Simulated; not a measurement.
# Timings for CH11NSi2: PBE, CCSD(T) and more

CH11NSi2 has 15 atoms, and is taken here as neutral and with spin multiplicity 1. A run at the CCSD(T)/def2-TZVPP level (300 basis functions) needed 2.4 min, on 8 threads of an Arm Neoverse V1. Every run below took under five minutes.

Neighbour distances include: Si–Si 2.35 Å, Si–N 1.72 Å, C–N 1.45 Å, Si–H 1.49 to 1.50 Å. No bond of normal length joins CH9NSi2 and H2, which come within 2.57 Å. The geometry comes from a search for a transition state. Single points, run with an electronic-structure code. Each one ran with 8 threads of an Arm Neoverse V1.

| Method | Basis | Energy (hartree) | Correlation energy (hartree) | HOMO–LUMO gap (eV) | Wall time | Notes |
| --- | --- | --- | --- | --- | --- | --- |
| LDA | def2-TZVPP (300 functions) | −675.24841 | – | – | 1.0 s |  |
| PBE-D4 | def2-TZVPP (300 functions) | −678.05472 | – | – | 1.4 s |  |
| B97M-V | def2-TZVPP (300 functions) | −678.33336 | – | – | 7.0 s |  |
| r²SCAN-D4 | def2-TZVPP (300 functions) | −678.37620 | – | – | 3.0 s |  |
| HF | STO-3G (39 functions) | −668.71715 | – | – | 0.10 s |  |
| B3LYP-D4 | def2-TZVPP (300 functions) | −678.56671 | – | – | 1.9 s |  |
| PBE0-D4 | def2-TZVPP (300 functions) | −678.13099 | – | 6.53 | 2.3 s |  |
| ωB97M-V | def2-TZVPP (300 functions) | −678.36985 | – | – | 6.5 s |  |
| PBE-QIDH | def2-TZVPP (300 functions) | −677.94143 | – | – | 4.0 s | 12 frozen orbitals |
| MP2 | def2-QZVPP (584 functions) | −677.36989 | −0.72559 | – | 19 s | 12 frozen orbitals |
| RPA@PBE | def2-TZVPP (300 functions) | −677.80738 | −1.24300 | – | 4.1 s | 12 frozen orbitals |
| CCSD(T) | def2-TZVPP (300 functions) | −677.39560 | −0.77479 | – | 2.4 min | 12 frozen orbitals |

With matching settings and hardware, PBE-QIDH/def2-TZVPP took about 2.8 times as long as PBE-D4/def2-TZVPP, RPA@PBE/def2-TZVPP about 2.8 times and CCSD(T)/def2-TZVPP about 99 times. No ratio to PBE-D4/def2-TZVPP is drawn for MP2/def2-QZVPP, since the runs differ in settings.

The CCSD(T)/def2-TZVPP run was launched with `dft run in.yaml --threads 8 --pin off --events-out ev --progress --plain --max-ram 19148MiB`.

Times are wall-clock times, each measured once on a host shared with other jobs, which makes it rough. The times of the program are those of a development build of December 2026. Unless noted, its times include a search for a lower state from other starts. Results belong to these settings; their convergence is not shown here.
